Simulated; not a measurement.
Timings for Si2F2: PBE, PBE0 and more

Si2F2 has 4 atoms, and is taken here with a charge of −1 and with spin multiplicity 2. A run at the PBE0-D4/def2-TZVPD level (166 basis functions) needed 11 s, on 4 threads of an Arm Neoverse V1, building on an earlier run. Every run below took under a minute.

Neighbour distances: Si–Si 2.57 Å, Si–F 1.64 Å. Single points, computed with an electronic-structure code. Settings: def2-TZVPD (166 functions); unrestricted; no search from other starts; started from an earlier run. Hardware for each run: 4 threads of an Arm Neoverse V1.

Method     Energy (hartree)  Wall time
PBE-D4     −778.36068        5.5 s
r²SCAN-D4  −778.69573        11 s
PBE0-D4    −778.39870        11 s

No ratio to PBE-D4 is drawn for r²SCAN-D4 or PBE0-D4, because of a start from an earlier run. The highest filled level lies above zero in at least one run, where the extra charge is then held only by the finite basis. ⟨S²⟩ of the unrestricted determinant reaches 1.44, against 0.75 for a pure spin state.

The PBE0-D4 run was launched with:
    dft run in.yaml --threads 4 --pin off --events-out ev --progress --plain --max-ram 3916MiB

Times are wall-clock times, each measured once on a shared host, where other jobs can slow it. The times of the program are those of a development build of December 2026. Results belong to these settings; their convergence is not shown here.
